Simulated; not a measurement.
# Timings for CH3AlF2Se: r²SCAN, CCSD(T) and more

CH3AlF2Se (SMILES [F][Al]([F])[CH2][SeH]) has 8 atoms, and is taken here as neutral and with spin multiplicity 1. A run at the CCSD(T)/def2-SVP level (107 basis functions) took 12 s, on 2 threads of an Arm Neoverse V2. Every run below took under a minute.

Neighbour distances include: C–Se 1.95 Å, Al–F 1.65 to 1.66 Å, Al–C 1.94 Å, Se–H 1.47 Å. Single points, computed with an electronic-structure code. Each one ran with 2 threads of an Arm Neoverse V2.
- MP2 (def2-TZVPP, 225 functions; 17 frozen orbitals): 5.4 s; energy −2881.55314 hartree, correlation energy −1.02357 hartree
- CCSD(T) (def2-SVP, 107 functions; 17 frozen orbitals): 12 s; energy −2880.69196 hartree, correlation energy −0.84989 hartree

No ratio is drawn from the two times, since the runs differ in settings.

Another geometry was used too. Neighbour distances include: C–Se 1.98 Å, Al–F 1.65 Å, Al–C 1.99 Å, Se–H 1.45 Å. Single point, run with an electronic-structure code. Settings: def2-SVP (107 functions); no search from other starts. r²SCAN-D4 took 2.1 s on 2 threads of an Arm Neoverse V2. Result: energy −2883.03382 hartree, HOMO–LUMO gap 4.28 eV.

The CCSD(T)/def2-SVP run was launched with `dft run input.yaml --threads 2 --pin off --max-ram 5220MiB --events-out events.jsonl --progress --plain --runs-dir runs`.

Each time is the wall time of a single run on a shared host, where other jobs can slow it. The program was a development build of December 2026, and later builds may differ in speed. Unless noted, its times include a search for a lower state from other starts. Results belong to these settings; their convergence is not shown here.
